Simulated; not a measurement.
B2H4Cl2 at 7 levels of theory: results, times and hardware

B2H4Cl2 has 8 atoms, and is taken here with a charge of +1 and with spin multiplicity 2. A run at the CCSD(T)/def2-QZVPP level (374 basis functions) needed 53 s, on one NVIDIA H100 GPU and 2 threads of an AMD EPYC 7R13 (Zen 3). Every run below took under a minute.

Neighbour distances: B–Cl 1.95 Å, B–H 1.19 Å. Single points, run with an electronic-structure code. Settings: unrestricted.

Method     Basis                       Energy (hartree)  Correlation energy (hartree)  Wall time  Hardware                                            Notes
PBE-D4     def2-TZVPP (202 functions)  −971.74540        –                             17 s       2 threads, AMD EPYC 7R13 (Zen 3)
r²SCAN-D4  def2-TZVPP (202 functions)  −972.10455        –                             29 s       2 threads, AMD EPYC 7R13 (Zen 3)
B3LYP-D4   def2-TZVPP (202 functions)  −972.24117        –                             8.0 s      2 threads, AMD EPYC 7R13 (Zen 3)
PBE0-D4    def2-TZVPP (202 functions)  −971.81818        –                             7.5 s      2 threads, AMD EPYC 7R13 (Zen 3)
ωB97M-V    def2-TZVPP (202 functions)  −972.09758        –                             28 s       2 threads, AMD EPYC 7R13 (Zen 3)
B2PLYP     def2-TZVPP (202 functions)  −971.86572        –                             18 s       2 threads, AMD EPYC 7R13 (Zen 3)                    12 frozen orbitals
CCSD(T)    def2-TZVPP (202 functions)  −971.05558        −0.69821                      8.5 s      1 × NVIDIA H100 + 2 threads, AMD EPYC 7R13 (Zen 3)  12 frozen orbitals
CCSD(T)    def2-QZVPP (374 functions)  −971.13159        −0.74592                      53 s       1 × NVIDIA H100 + 2 threads, AMD EPYC 7R13 (Zen 3)  12 frozen orbitals

No ratio to PBE-D4/def2-TZVPP is drawn for the higher levels, because of different hardware or settings or searches for a lower state. The T1 diagnostic reaches 0.086, so coupled cluster is less dependable here than usual.

The CCSD(T)/def2-QZVPP run was launched with:
    dft run in.yaml --threads 2 --pin off --events-out ev --progress --plain --max-ram 22528MiB --backend cuda --devices 0, --max-vram 18GiB

Times are wall-clock times, each measured once on a shared host, where other jobs can slow it. Other jobs may have used the GPU too. The program was a development build of December 2026, and later builds may differ in speed. Unless noted, its times include a search for a lower state from other starts. The results hold for the settings shown, and need not be converged.
